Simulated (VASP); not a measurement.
# Timings for IrSnP: LDA, r²SCAN and more

The system is a crystal of composition IrSnP. A run at the r²SCAN level (6 atoms, 5×5×3 k mesh) took 2.3 min in VASP, with 1 MPI rank on an Intel Xeon. Every run below took under five minutes.

Cell: 6 atoms, space group P4/nmm, edges of 3.699, 3.699 and 7.587 Å, angles of 90°, 17.30 Å³ per atom. Single points with forces and stress, run with VASP 6.6.1. Settings: a 5×5×3 k mesh; no spin polarisation.

| Method | Basis | Gap (eV) | Pressure (GPa) | Largest force (eV/Å) | Wall time | Hardware |
| --- | --- | --- | --- | --- | --- | --- |
| LDA | PAW (Ir, P, Sn_d), 500 eV | none | 7.2 | 6.268 | 39 s | 1 MPI rank, Intel Xeon Platinum 8481C (Sapphire Rapids) |
| revPBE | PAW (Ir, P, Sn_d), 500 eV | none | 17.4 | 6.498 | 59 s | 1 MPI rank, Intel Xeon Platinum 8481C (Sapphire Rapids) |
| r²SCAN | PAW (Ir, P, Sn_d), 550 eV | none | 13.3 | 6.262 | 2.3 min | 1 MPI rank, Intel Xeon |

No ratio to LDA is drawn for r²SCAN, since the runs differ in hardware and settings. The forces show that the atoms are well away from equilibrium. The time of r²SCAN includes a first step with PBE, which took 36 s.

Each step of the r²SCAN run was launched with `mpirun -np 1 vasp_std > vasp.out`.

Times are wall-clock times, each measured once on a shared host, where other jobs can slow it. The results hold for the settings shown, and need not be converged.
